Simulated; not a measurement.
# B3H2: results and run times by method

B3H2 has 5 atoms, and is taken here as neutral and with spin multiplicity 4, which need not be its ground state. A run at the CCSD(T)/def2-TZVPP level (121 basis functions) finished in 8.5 s, on 4 threads of an Arm Neoverse N1, building on an earlier run.

Neighbour distances: B–B 1.62 to 1.93 Å, B–H 1.18 Å. Single points, run with an electronic-structure code. Settings: unrestricted; no search from other starts. Each run used 4 threads of an Arm Neoverse N1.

| Method | Basis | Energy (hartree) | Correlation energy (hartree) | Wall time | Notes |
| --- | --- | --- | --- | --- | --- |
| BLYP-D4 | def2-TZVP (105 functions) | −75.47864 | – | 1.3 s | started from an earlier run |
| PBE-D4 | def2-TZVP (105 functions) | −75.38683 | – | 1.3 s | started from an earlier run |
| r²SCAN-D4 | def2-TZVP (105 functions) | −75.46784 | – | 2.4 s | started from an earlier run |
| HF | STO-3G (17 functions) | −73.98162 | – | 0.10 s |  |
| BHLYP-D4 | def2-TZVP (105 functions) | −75.47530 | – | 1.4 s | started from an earlier run |
| HSE06-D4 | def2-TZVP (105 functions) | −75.39968 | – | 1.2 s | started from an earlier run |
| LC-ωPBE | def2-TZVP (105 functions) | −75.43419 | – | 2.4 s | started from an earlier run |
| PBE-QIDH | def2-TZVP (105 functions) | −75.37711 | – | 2.0 s | 3 frozen orbitals; started from an earlier run |
| MP2 | def2-TZVP (105 functions) | −75.23957 | −0.22544 | 0.55 s | 3 frozen orbitals; started from an earlier run |
| RPA@PBE | def2-TZVP (105 functions) | −75.45554 | −0.46398 | 1.6 s | 3 frozen orbitals; started from an earlier run |
| CCSD(T) | def2-TZVPP (121 functions) | −75.29347 | −0.27900 | 8.5 s | 3 frozen orbitals; started from an earlier run |

No ratio to PBE-D4/def2-TZVP is drawn for the higher levels, because of different settings or a start from an earlier run.

The CCSD(T)/def2-TZVPP run was launched with `dft run in.yaml --threads 4 --pin off --events-out ev --progress --plain --max-ram 3916MiB`.

Each time is the wall time of a single run on a shared host, where other jobs can slow it. The program was a development build of December 2026, and later builds may differ in speed. The results hold for the settings shown, and need not be converged.
